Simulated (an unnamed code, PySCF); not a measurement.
# C4H9NS at 3 levels of theory: results, times and hardware

C4H9NS (SMILES CN=CC(C)S) has 15 atoms, and is taken here as neutral and with spin multiplicity 1. A TDDFT calculation at the PBE0/def2-SVPD level (199 basis functions) finished in PySCF, on 1 thread of an Arm Neoverse V1.

Neighbour distances include: C–S 1.85 Å, C–N 1.25 to 1.44 Å, C–C 1.50 to 1.52 Å, S–H 1.33 Å. Single points, computed with the unnamed code. Each one ran with 4 threads of an Arm Neoverse N1.

| Method | Basis | Energy (hartree) | Wall time | Notes |
| --- | --- | --- | --- | --- |
| r²SCAN-D4 | def2-SVP (133 functions) | −610.31677 | 2.4 s | no search from other starts |
| HF | STO-3G (43 functions) | −601.73380 | 0.26 s |  |

No ratio is drawn from the two times, since the runs differ in settings.

Another geometry was used too. Neighbour distances include: C–S 1.86 Å, C–N 1.25 to 1.43 Å, C–C 1.50 to 1.52 Å, S–H 1.33 Å. TDDFT calculation with polarisability, run with PySCF 2.14.0 (with in-house routines). Settings: def2-SVPD (199 functions); density fitting; PBE0 (6 singlets and 2 triplets). Result: lowest singlet excitation 4.57 eV, HOMO–LUMO gap 6.22 eV.

The r²SCAN-D4/def2-SVP run was launched with `dft run input.yaml --threads 4 --pin off --max-ram 7830MiB --events-out events.jsonl --progress --plain --runs-dir runs`.

Each time is the wall time of a single run on a host shared with other jobs, which makes it rough. The times of the unnamed code are those of a development build of December 2026. Unless noted, its times include a search for a lower state from other starts. The results hold for the settings shown, and need not be converged.
